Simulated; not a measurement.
# What r²SCAN and CCSD(T) cost for C5H3FN2

C5H3FN2 (SMILES C#Cc1cc(F)[nH]n1) has 11 atoms, and is taken here as neutral and with spin multiplicity 1. A run at the CCSD(T)/def2-SVP level (127 basis functions) finished in 32 s, on 2 threads of an Arm Neoverse V2. Every run below took under a minute.

Neighbour distances include: C–F 1.32 Å, N–N 1.34 Å, C–N 1.34 to 1.35 Å, C–C 1.22 to 1.43 Å. Single points, computed with an electronic-structure code. Each one ran with 2 threads of an Arm Neoverse V2.
- MP2 (def2-TZVPP, 290 functions; 8 frozen orbitals): 11 s; energy −400.87837 hartree, correlation energy −1.41210 hartree
- CCSD(T) (def2-SVP, 127 functions; 8 frozen orbitals): 32 s; energy −400.21630 hartree, correlation energy −1.21393 hartree

No cost ratio is given, since the runs differ in settings.

Another geometry was used too. Neighbour distances include: C–F 1.33 Å, N–N 1.33 Å, C–N 1.33 to 1.35 Å, C–C 1.20 to 1.42 Å. Single point, computed with an electronic-structure code. Settings: def2-SVP (127 functions); no search from other starts. r²SCAN-D4 took 2.1 s on 2 threads of an Arm Neoverse V2. Result: energy −401.06723 hartree, HOMO–LUMO gap 4.98 eV.

The CCSD(T)/def2-SVP run was launched with `dft run input.yaml --threads 2 --pin off --max-ram 5220MiB --events-out events.jsonl --progress --plain --runs-dir runs`.

Each time is the wall time of a single run on a shared host, where other jobs can slow it. The times of the program are those of a development build of December 2026. Unless noted, its times include a search for a lower state from other starts. The results hold for the settings shown, and need not be converged.
